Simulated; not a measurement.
# C2Ge3 at 3 levels of theory: results, times and hardware

C2Ge3 has 5 atoms, and is taken here with a charge of +1 and with spin multiplicity 2. A run at the PBE0-D4/def2-TZVP level (206 basis functions) took 8.5 s, on 4 threads of an Intel Xeon at 2.7 GHz. Every run below took under ten seconds.

Neighbour distances: Ge–Ge 2.64 to 2.95 Å, Ge–C 1.83 to 2.14 Å, C–C 1.36 Å. Single points, computed with an electronic-structure code. Settings: def2-TZVP (206 functions); unrestricted; no search from other starts. Hardware for each run: 4 threads of an Intel Xeon at 2.7 GHz.

| Method | Energy (hartree) | Wall time | Notes |
| --- | --- | --- | --- |
| PBE-D4 | −6305.90304 | 3.5 s | started from an earlier run |
| r²SCAN-D4 | −6306.84214 | 7.5 s | started from an earlier run |
| PBE0-D4 | −6306.04281 | 8.5 s |  |

No ratio to PBE-D4 is drawn for r²SCAN-D4 or PBE0-D4, because of different settings or a start from an earlier run.

The PBE0-D4 run was launched with `dft run in.yaml --threads 4 --pin off --events-out ev --progress --plain --max-ram 8704MiB`.

Each time is the wall time of a single run on a shared host, where other jobs can slow it. The times of the program are those of a development build of December 2026. Results belong to these settings; their convergence is not shown here.
